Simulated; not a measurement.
# What PBE and CCSDT(Q) cost for TiHO

TiHO has 3 atoms, and is taken here with a charge of +1 and with spin multiplicity 3, which need not be its ground state. A run at the CCSDT(Q)/def2-TZVPP level (109 basis functions) finished in 56 s, on one NVIDIA H100 GPU and 2 threads of an AMD EPYC 7R13 (Zen 3). Every run below took under a minute.

Neighbour distances: Ti–O 1.61 Å, Ti–H 1.79 Å. Single points, run with an electronic-structure code.

| Method | Basis | Energy (hartree) | Correlation energy (hartree) | Wall time | Hardware | Notes |
| --- | --- | --- | --- | --- | --- | --- |
| PBE | def2-TZVPP (109 functions) | −924.66068 | – | 7.0 s | 1 × NVIDIA H100 + 2 threads, AMD EPYC 7R13 (Zen 3) | unrestricted |
| r²SCAN | def2-TZVPP (109 functions) | −924.88862 | – | 9.0 s | 1 × NVIDIA H100 + 2 threads, AMD EPYC 7R13 (Zen 3) | unrestricted; also forces |
| HF | def2-TZVPP (109 functions) | −923.55137 | – | 19 s | 1 thread, AMD EPYC 7R13 (Zen 3) | unrestricted |
| B3LYP | def2-TZVPP (109 functions) | −924.96141 | – | 4.0 s | 1 × NVIDIA H100 + 2 threads, AMD EPYC 7R13 (Zen 3) | unrestricted |
| BHLYP | def2-TZVPP (109 functions) | −924.86376 | – | 6.0 s | 1 × NVIDIA H100 + 2 threads, AMD EPYC 7R13 (Zen 3) | unrestricted |
| PBE0 | def2-TZVPP (109 functions) | −924.66322 | – | 3.1 s | 1 × NVIDIA H100 + 2 threads, AMD EPYC 7R13 (Zen 3) | unrestricted; also forces |
| B2PLYP | def2-TZVPP (109 functions) | −924.66500 | – | 8.5 s | 1 × NVIDIA H100 + 2 threads, AMD EPYC 7R13 (Zen 3) | 10 frozen orbitals; unrestricted |
| MP2 | def2-SVP (50 functions) | −923.58452 | −0.24196 | 3.0 s | 1 thread, Arm Neoverse N1 | 10 frozen orbitals; unrestricted; no search from other starts; also forces |
| RPA@PBE | def2-TZVPP (109 functions) | −924.05897 | −0.57754 | 14 s | 1 × NVIDIA H100 + 2 threads, AMD EPYC 7R13 (Zen 3) | 10 frozen orbitals; unrestricted |
| CCSD(T) | def2-TZVPP (109 functions) | −923.91504 | −0.37348 | 44 s | 1 × NVIDIA H100 + 2 threads, AMD EPYC 7R13 (Zen 3) | 10 frozen orbitals; restricted open-shell; also forces |
| CCSDT(Q) | def2-TZVPP (109 functions) | −923.91115 | −0.36958 | 56 s | 1 × NVIDIA H100 + 2 threads, AMD EPYC 7R13 (Zen 3) | 10 frozen orbitals; restricted open-shell |

No ratio to PBE/def2-TZVPP is drawn for the higher levels, because of different hardware or settings or searches for a lower state. Some correlated runs don't start from the lowest Hartree–Fock determinant. ⟨S²⟩ of the unrestricted determinant reaches 2.51, against 2.00 for a pure spin state. CCSDT(Q)/def2-TZVPP lies 3.89 millihartree above CCSD(T)/def2-TZVPP. The T1 diagnostic reaches 0.055, so coupled cluster is less dependable here than usual.

Another geometry was used too. Neighbour distances: Ti–O 1.70 Å, Ti–H 1.85 Å. Single points, run with an electronic-structure code.

| Method | Basis | Energy (hartree) | Wall time | Hardware | Notes |
| --- | --- | --- | --- | --- | --- |
| PBE | def2-TZVPP (109 functions) | −924.65367 | 11 s | 1 × NVIDIA H100 + 2 threads, AMD EPYC 7R13 (Zen 3) | unrestricted |
| FIC-NEVPT4(SD)(12,8) | STO-3G (24 functions) | −914.08610 | 12 s | 1 thread, Arm Neoverse V1 | restricted open-shell; density fitting |

No ratio is drawn from the two times, since the runs differ in hardware and settings.

The CCSDT(Q)/def2-TZVPP run was launched with `dft run in.yaml --threads 2 --pin off --events-out ev --progress --plain --max-ram 16896MiB --backend cuda --devices 0, --max-vram 18GiB`.

Each time is the wall time of a single run on a host shared with other jobs, which makes it rough. Other jobs may have used the GPU too. The times of the program are those of a development build of December 2026. Unless noted, its times include a search for a lower state from other starts. Results belong to these settings; their convergence is not shown here.
